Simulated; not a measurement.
How long does r²SCAN take for Ir2O3?

The system is a crystal of composition Ir2O3. A run at the r²SCAN level (10 atoms, 8×8×8 k mesh) needed 35 s, on 1 thread of an Arm Neoverse V1. Every run below took under a minute.

Cell: 10 atoms, space group Pn-3m, edges of 4.805 Å, angles of 90°, 11.09 Å³ per atom. Single points with forces and stress, computed with an electronic-structure code. Settings: no spin polarisation. Each one ran with 1 thread of an Arm Neoverse V1.

Method  Basis        k mesh  Gap (eV)  Pressure (GPa)  Wall time
PBE     PAW, 420 eV  4×4×4   0.27      0.2             4.5 s
r²SCAN  PAW, 500 eV  8×8×8   0.70      −5.9            35 s

No ratio is drawn from the two times, since the runs differ in settings.

The r²SCAN run was launched with:
    dft run input.yaml --threads 1 --pin off --max-ram 2560MiB --backend cpu --events-out ev --progress --plain --runs-dir out

Each time is the wall time of a single run on a host shared with other jobs, which makes it rough. The program was a development build of December 2026, and later builds may differ in speed. Gaps are read on the k mesh, which can miss the band edges. Results belong to these settings; their convergence is not shown here.
